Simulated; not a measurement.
What PBE and CCSD(T) cost for CH7GeNS

CH7GeNS (SMILES SC[NH][GeH3]) has 11 atoms, and is taken here as neutral and with spin multiplicity 1. A run at the CCSD(T)/def2-TZVPP level (250 basis functions) finished in 2.6 min, on 4 threads of an Arm Neoverse V2.

Neighbour distances include: Ge–N 1.84 Å, C–S 1.84 Å, C–N 1.43 Å, Ge–H 1.53 to 1.55 Å. Single points, run with an electronic-structure code. Each one ran with 4 threads of an Arm Neoverse V2.

Method     Basis                       Energy (hartree)  Correlation energy (hartree)  HOMO–LUMO gap (eV)  Dipole (D)  Wall time  Notes
PBE-D4     def2-TZVPP (250 functions)  −2571.69824       –                             4.67                1.22        2.2 s      also forces
r²SCAN-D4  def2-TZVPP (250 functions)  −2572.21426       –                             5.28                1.29        4.4 s      also forces
B3LYP-D4   def2-TZVPP (250 functions)  −2572.39070       –                             6.31                1.18        4.3 s      also forces
PBE0-D4    def2-TZVPP (250 functions)  −2571.79705       –                             6.80                –           2.9 s
ωB97X-V    def2-TZVPP (250 functions)  −2572.02838       –                             11.17               –           7.0 s
B2PLYP     def2-TZVPP (250 functions)  −2571.72420       –                             –                   –           5.0 s      16 frozen orbitals
MP2        def2-QZVPP (483 functions)  −2570.52725       −1.13789                      –                   –           20 s       16 frozen orbitals
CCSD(T)    def2-TZVPP (250 functions)  −2570.24211       −0.91122                      –                   –           2.6 min    16 frozen orbitals

At the same numerical settings on the same kind of machine, r²SCAN-D4/def2-TZVPP took about 2.0 times as long as PBE-D4/def2-TZVPP, and B3LYP-D4/def2-TZVPP about 2.0 times. No ratio to PBE-D4/def2-TZVPP is drawn for the other higher levels, since the runs differ in settings.

The CCSD(T)/def2-TZVPP run was launched with:
    dft run in.yaml --threads 4 --pin off --events-out ev --progress --plain --max-ram 10444MiB

Each time is the wall time of a single run on a host shared with other jobs, which makes it rough. The times of the program are those of a development build of December 2026. Unless noted, its times include a search for a lower state from other starts. The results hold for the settings shown, and need not be converged.
